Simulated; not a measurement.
# What PBE and r²SCAN cost for CdZn3Te4

The system is a crystal of composition CdZn3Te4. A run at the r²SCAN level (8 atoms, 6×6×6 k mesh) needed 25 s, on 2 threads of an AMD EPYC 7R13 (Zen 3). Every run below took under five minutes.

Cell: 8 atoms, space group I4/mmm, edges of 7.129 Å, angles of 131.6°, 131.6° and 70.8°, 24.78 Å³ per atom. Single points with forces, stress and bands on a path, run with an electronic-structure code. Settings: a 6×6×6 k mesh; no spin polarisation. Each run used 2 threads of an AMD EPYC 7R13 (Zen 3).
- PBE (plane waves to 420 eV with PAW): 20 s; no gap, pressure 1.1 GPa, largest force 0.053 eV/Å
- r²SCAN (plane waves to 500 eV with PAW): 25 s; no gap, pressure 0.0 GPa, largest force 0.003 eV/Å

No cost ratio is given, since the runs differ in settings.

Starting cell: 8 atoms, space group I4/mmm, edges of 7.179 Å, angles of 131.6°, 131.6° and 70.8°, 25.31 Å³ per atom. Relaxation of cell and atoms, run with an electronic-structure code. Settings: plane waves to 500 eV with PAW; a 6×6×6 k mesh; no spin polarisation. r²SCAN took 79 s on 2 threads of an AMD EPYC 7R13 (Zen 3). Result: relaxed volume 24.78 Å³/atom, no gap.

The r²SCAN (single point) run was launched with `dft run input.yaml --threads 2 --pin off --max-ram 29491MiB --backend cpu --events-out ev --progress --plain --runs-dir out`.

Times are wall-clock times, each measured once on a host shared with other jobs, which makes it rough. The times of the program are those of a development build of December 2026. Results belong to these settings; their convergence is not shown here.
